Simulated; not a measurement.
How long does CCSD(T) take for BH2S2Cl?

BH2S2Cl has 6 atoms, and is taken here with a charge of +1 and with spin multiplicity 2. A run at the CCSD(T)/def2-TZVPP level (185 basis functions) needed 2.0 min, on 4 threads of an Arm Neoverse V1. Every run below took under five minutes.

Neighbour distances: B–Cl 1.76 Å, B–S 1.79 to 1.80 Å, S–H 1.34 Å. Single points, run with an electronic-structure code. Settings: unrestricted. Each run used 4 threads of an Arm Neoverse V1.

Method     Basis                       Energy (hartree)  Correlation energy (hartree)  Wall time  Notes
PBE-D4     def2-TZVPP (185 functions)  −1281.87178       –                             7.0 s
r²SCAN-D4  def2-TZVPP (185 functions)  −1282.33283       –                             12 s
B3LYP-D4   def2-TZVPP (185 functions)  −1282.49042       –                             9.0 s
PBE0-D4    def2-TZVPP (185 functions)  −1281.96944       –                             5.0 s
ωB97M-V    def2-TZVPP (185 functions)  −1282.34186       –                             18 s
B2PLYP     def2-TZVPP (185 functions)  −1282.01595       –                             8.0 s      16 frozen orbitals
MP2        def2-QZVPP (327 functions)  −1280.91493       −0.66074                      49 s       16 frozen orbitals
CCSD(T)    def2-TZVPP (185 functions)  −1280.91857       −0.70015                      2.0 min    16 frozen orbitals

No ratio to PBE-D4/def2-TZVPP is drawn for the higher levels, because of different settings or searches for a lower state.

The CCSD(T)/def2-TZVPP run was launched with:
    dft run in.yaml --threads 4 --pin off --events-out ev --progress --plain --max-ram 10444MiB

Times are wall-clock times, each measured once on a shared host, where other jobs can slow it. The times of the program are those of a development build of December 2026. Unless noted, its times include a search for a lower state from other starts. Results belong to these settings; their convergence is not shown here.
